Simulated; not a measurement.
# What wPBEh and HSE06 cost for C3H5ClO2

C3H5ClO2 has 11 atoms, and is taken here with a charge of +1 and with spin multiplicity 2. A run at the HSE06-D4/def2-TZVPD level (282 basis functions) finished in 31 s, on 4 threads of an Arm Neoverse V1.

Neighbour distances include: C–Cl 1.79 Å, C–O 1.18 to 1.46 Å, C–C 1.33 to 1.47 Å, O–H 0.97 to 1.06 Å. No bond of normal length joins C3H4ClO2 and H, which come within 1.43 Å. The geometry need not be a minimum. Single point with forces, run with an electronic-structure code. Settings: def2-TZVPD (282 functions); restricted open-shell; density fitting. HSE06-D4 took 31 s on 4 threads of an Arm Neoverse V1. Result: energy −727.12899 hartree.

Another geometry was used too. Neighbour distances include: C–Cl 1.80 Å, C–O 1.32 to 1.42 Å, C–C 1.30 to 1.47 Å, O–H 0.96 Å. The geometry need not be a minimum. Single point, run with an electronic-structure code. Settings: 6-31++G** (142 functions); unrestricted. wPBEh took 11 s on 4 threads of an Arm Neoverse V1. Result: energy −727.16038 hartree.

The HSE06-D4/def2-TZVPD run was launched with `dft run in.yaml --threads 4 --pin off --events-out ev --progress --plain --max-ram 10444MiB`.

Times are wall-clock times, each measured once on a shared host, where other jobs can slow it. The program was a development build of December 2026, and later builds may differ in speed. Unless noted, its times include a search for a lower state from other starts. Results belong to these settings; their convergence is not shown here.
